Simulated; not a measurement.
# What HF and r²SCAN cost for AlSnH2ClF

AlSnH2ClF (SMILES [F][AlH][SnH-][Cl]) has 6 atoms, and is taken here with a charge of −1 and with spin multiplicity 1. A run at the r²SCAN-D4/def2-SVPD level (122 basis functions) needed 2.8 s, on 2 threads of an Intel Xeon Platinum 8375C (Ice Lake). Every run below took under ten seconds.

Neighbour distances include: Sn–Cl 2.46 Å, Al–Sn 2.65 Å, Al–F 1.68 Å, Sn–H 1.89 Å. Single points, computed with an electronic-structure code. Each one ran with 2 threads of an Intel Xeon Platinum 8375C (Ice Lake).

| Method | Basis | Energy (hartree) | HOMO–LUMO gap (eV) | Wall time | Notes |
| --- | --- | --- | --- | --- | --- |
| r²SCAN-D4 | def2-SVPD (122 functions) | −1017.85865 | 3.03 | 2.8 s | no search from other starts; core potential |
| HF | STO-3G (52 functions) | −6756.07716 | – | 0.51 s |  |

No cost ratio is given, since the runs differ in settings.

The r²SCAN-D4/def2-SVPD run was launched with `dft run input.yaml --threads 2 --pin off --max-ram 4350MiB --events-out events.jsonl --progress --plain --runs-dir runs`.

Each time is the wall time of a single run on a shared host, where other jobs can slow it. The program was a development build of December 2026, and later builds may differ in speed. Unless noted, its times include a search for a lower state from other starts. The results hold for the settings shown, and need not be converged.
